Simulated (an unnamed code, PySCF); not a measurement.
# Timings for C3H10GeSi2: r²SCAN and more

C3H10GeSi2 (SMILES CC#[C][GeH2][SiH2][SiH3]) has 16 atoms, and is taken here as neutral and with spin multiplicity 1.

Neighbour distances include: Ge–Si 2.35 Å, Ge–C 1.90 Å, Si–Si 2.32 Å, C–C 1.21 to 1.45 Å. Single points, computed with the unnamed code. Each run used 4 threads of an Intel Xeon Platinum 8488C (Sapphire Rapids).
- r²SCAN-D4 (def2-SVP, 160 functions; no search from other starts): 1.8 s; energy −2775.59263 hartree
- HF (STO-3G, 61 functions): 0.38 s; energy −2740.99330 hartree

No ratio is drawn from the two times, since the runs differ in settings.

Neighbour distances include: Ge–Si 2.35 Å, Ge–C 1.90 Å, Si–Si 2.32 Å, C–C 1.21 to 1.45 Å. TDDFT calculation with polarisability, computed with PySCF 2.14.0 (with in-house routines). Settings: def2-SVPD (226 functions); density fitting; PBE0 (6 singlets and 2 triplets). Result: lowest singlet excitation 5.93 eV, HOMO–LUMO gap 7.02 eV.

The r²SCAN-D4/def2-SVP run was launched with `dft run input.yaml --threads 4 --pin off --max-ram 7830MiB --events-out events.jsonl --progress --plain --runs-dir runs`.

Each time is the wall time of a single run on a host shared with other jobs, which makes it rough. The times of the unnamed code are those of a development build of December 2026. Unless noted, its times include a search for a lower state from other starts. The results hold for the settings shown, and need not be converged.
